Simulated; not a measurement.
# Timings for GaBNH4F: HF and r²SCAN

GaBNH4F has 8 atoms, and is taken here as neutral and with spin multiplicity 1. A run at the r²SCAN-D4/def2-SVP level (94 basis functions) finished in 1.6 s, on 2 threads of an Intel Xeon Platinum 8259CL (Cascade Lake). Every run below took under ten seconds.

Neighbour distances include: Ga–F 2.19 Å, Ga–N 1.92 Å, Ga–B 2.52 Å, B–F 1.42 Å. Single points, computed with an electronic-structure code. Each one ran with 2 threads of an Intel Xeon Platinum 8259CL (Cascade Lake).
- r²SCAN-D4 (def2-SVP, 94 functions; no search from other starts): 1.6 s; energy −2106.31467 hartree, HOMO–LUMO gap 5.79 eV
- HF (STO-3G, 37 functions): 0.26 s; energy −2079.47852 hartree

No ratio is drawn from the two times, since the runs differ in settings.

The r²SCAN-D4/def2-SVP run was launched with `dft run input.yaml --threads 2 --pin off --max-ram 4350MiB --events-out events.jsonl --progress --plain --runs-dir runs`.

Each time is the wall time of a single run on a host shared with other jobs, which makes it rough. The times of the program are those of a development build of December 2026. Unless noted, its times include a search for a lower state from other starts. Results belong to these settings; their convergence is not shown here.
